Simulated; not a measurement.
# Timings for SiHOClF2: PBE, CCSD(T) and more

SiHOClF2 has 6 atoms, and is taken here as neutral and with spin multiplicity 1. A run at the CCSD(T)/def2-QZVPP level (341 basis functions) took 4.7 s, on one NVIDIA H100 GPU and 4 threads of an AMD EPYC 7R13 (Zen 3).

Neighbour distances: Si–Cl 2.01 Å, Si–F 1.58 Å, Si–O 1.61 Å, O–H 0.96 Å. The geometry need not be a minimum. Single points, computed with an electronic-structure code.

| Method | Basis | Energy (hartree) | Correlation energy (hartree) | HOMO–LUMO gap (eV) | Wall time | Hardware | Notes |
| --- | --- | --- | --- | --- | --- | --- | --- |
| LDA | def2-TZVPP (191 functions) | −1021.16947 | – | – | 0.61 s | 4 threads, AMD EPYC 7R13 (Zen 3) |  |
| PBE-D4 | def2-TZVPP (191 functions) | −1025.00408 | – | – | 0.96 s | 4 threads, AMD EPYC 7R13 (Zen 3) |  |
| B97M-V | def2-TZVPP (191 functions) | −1025.32103 | – | – | 3.0 s | 4 threads, AMD EPYC 7R13 (Zen 3) |  |
| r²SCAN-D4 | def2-TZVPP (191 functions) | −1025.44022 | – | – | 1.7 s | 4 threads, AMD EPYC 7R13 (Zen 3) |  |
| B3LYP-D4 | def2-TZVPP (191 functions) | −1025.64753 | – | – | 1.5 s | 4 threads, AMD EPYC 7R13 (Zen 3) |  |
| PBE0-D4 | def2-TZVPP (191 functions) | −1025.06870 | – | 10.15 | 1.4 s | 4 threads, AMD EPYC 7R13 (Zen 3) |  |
| ωB97M-V | def2-TZVPP (191 functions) | −1025.50722 | – | – | 3.5 s | 4 threads, AMD EPYC 7R13 (Zen 3) |  |
| PBE-QIDH | def2-TZVPP (191 functions) | −1024.87248 | – | – | 2.4 s | 4 threads, AMD EPYC 7R13 (Zen 3) | 13 frozen orbitals |
| RPA@PBE | def2-TZVPP (191 functions) | −1024.67985 | −1.57229 | – | 1.9 s | 4 threads, AMD EPYC 7R13 (Zen 3) | 13 frozen orbitals |
| CCSD(T) | def2-TZVPP (191 functions) | −1024.25800 | −1.08720 | – | 2.0 s | 1 × NVIDIA H100 + 4 threads, AMD EPYC 7R13 (Zen 3) | 13 frozen orbitals |
| CCSD(T) | def2-QZVPP (341 functions) | −1024.39156 | −1.18471 | – | 4.7 s | 1 × NVIDIA H100 + 4 threads, AMD EPYC 7R13 (Zen 3) | 13 frozen orbitals |

On like hardware and at like settings, ωB97M-V/def2-TZVPP took about 1.2 times as long as B97M-V/def2-TZVPP, PBE-QIDH/def2-TZVPP about 0.80 times and RPA@PBE/def2-TZVPP about 0.63 times. A ratio under one can come from fewer iterations or a quieter host. No ratio to B97M-V/def2-TZVPP is drawn for CCSD(T)/def2-TZVPP or CCSD(T)/def2-QZVPP, since the runs differ in hardware or settings.

Neighbour distances at the start: Si–Cl 2.25 Å, Si–F 1.59 to 1.65 Å, Si–O 1.63 Å, O–H 0.96 Å. Geometry optimisation, computed with an electronic-structure code. Settings: def2-TZVP (173 functions). PBE0-D4 took 24 s on one NVIDIA H100 GPU and 4 threads of an AMD EPYC 7R13 (Zen 3). Result: energy −1025.06737 hartree, dipole 2.20 D.

The CCSD(T)/def2-QZVPP run was launched with `dft run in.yaml --threads 4 --pin off --events-out ev --progress --plain --max-ram 46080MiB --backend cuda --devices 0, --max-vram 37GiB`.

Times are wall-clock times, each measured once on a shared host, where other jobs can slow it. Other jobs may have used the GPU too. The times of the program are those of a development build of December 2026. Unless noted, its times include a search for a lower state from other starts. The results hold for the settings shown, and need not be converged.
